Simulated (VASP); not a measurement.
# What PBE and r²SCAN cost for CsVTeO6

The system is a crystal of composition CsVTeO6. A run at the r²SCAN level (18 atoms, 5×5×5 k mesh) took 38 min in VASP, with 1 MPI rank on an Intel Xeon 6975P-C (Granite Rapids).

Cell: 18 atoms, space group Imma, edges of 7.198 Å, angles of 120.7°, 119.3° and 90°, 14.65 Å³ per atom. Single points with forces, stress and field gradients, computed with VASP 6.6.1. Settings: plane waves to 520 eV with PAW (Cs_sv, O, Te, V_sv); a 5×5×5 k mesh; no spin polarisation. Each run used 1 MPI rank on an Intel Xeon 6975P-C (Granite Rapids).

| Method | Gap (eV) | Pressure (GPa) | Largest force (eV/Å) | Wall time |
| --- | --- | --- | --- | --- |
| PBE | 1.61 | −1.0 | 0.316 | 13 min |
| r²SCAN | 1.85 | −6.8 | 0.472 | 38 min |

No cost ratio is given, since the runs differ in settings. From PBE to r²SCAN the gap goes from 1.61 to 1.85 eV. The time of r²SCAN includes a first step with PBE, which took 11 min. A busy host probably lengthened the run of r²SCAN.

Each step of the r²SCAN run was launched with `mpirun -np 1 vasp_std > vasp.out`.

Times are wall-clock times, each measured once on a host shared with other jobs, which makes it rough. Gaps are read on the k mesh, which can miss the band edges. The results hold for the settings shown, and need not be converged.
